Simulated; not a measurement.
# GeSiH2F: results and run times by method

GeSiH2F has 5 atoms, and is taken here with a charge of +1 and with spin multiplicity 1. A run at the r²SCAN-D4/def2-SVP level (74 basis functions) took 0.96 s, on 1 thread of an Intel Xeon 6975P-C (Granite Rapids). Every run below took under ten seconds.

Neighbour distances: Ge–Si 2.86 Å, Ge–F 1.76 Å, Si–H 1.59 Å. Single points, computed with an electronic-structure code. Each run used 1 thread of an Intel Xeon 6975P-C (Granite Rapids).

| Method | Basis | Energy (hartree) | HOMO–LUMO gap (eV) | Wall time | Notes |
| --- | --- | --- | --- | --- | --- |
| r²SCAN-D4 | def2-SVP (74 functions) | −2466.70475 | 2.93 | 0.96 s | no search from other starts |
| HF | STO-3G (34 functions) | −2436.26739 | – | 0.14 s |  |

No ratio is drawn from the two times, since the runs differ in settings.

The r²SCAN-D4/def2-SVP run was launched with `dft run input.yaml --threads 1 --pin off --max-ram 2610MiB --events-out events.jsonl --progress --plain --runs-dir runs`.

Each time is the wall time of a single run on a host shared with other jobs, which makes it rough. The times of the program are those of a development build of December 2026. Unless noted, its times include a search for a lower state from other starts. Results belong to these settings; their convergence is not shown here.
